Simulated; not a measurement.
Timings for Si2NH5Br: HF and r²SCAN

Si2NH5Br (SMILES [SiH3][NH2+][Si]Br) has 9 atoms, and is taken here with a charge of +1 and with spin multiplicity 1. A run at the r²SCAN-D4/def2-SVP level (107 basis functions) needed 0.91 s, on 2 threads of an Intel Xeon 6975P-C (Granite Rapids).

Neighbour distances: Si–Br 2.22 Å, Si–N 1.89 to 1.92 Å, Si–H 1.46 Å, N–H 1.02 Å. Single points, computed with an electronic-structure code. Hardware for each run: 2 threads of an Intel Xeon 6975P-C (Granite Rapids).

Method     Basis                     Energy (hartree)  HOMO–LUMO gap (eV)  Wall time  Notes
r²SCAN-D4  def2-SVP (107 functions)  −3210.04865       3.05                0.91 s     no search from other starts
HF         STO-3G (46 functions)     −3172.44894       –                   0.14 s

No cost ratio is given, since the runs differ in settings.

The r²SCAN-D4/def2-SVP run was launched with:
    dft run input.yaml --threads 2 --pin off --max-ram 4350MiB --events-out events.jsonl --progress --plain --runs-dir runs

Times are wall-clock times, each measured once on a host shared with other jobs, which makes it rough. The program was a development build of December 2026, and later builds may differ in speed. Unless noted, its times include a search for a lower state from other starts. The results hold for the settings shown, and need not be converged.
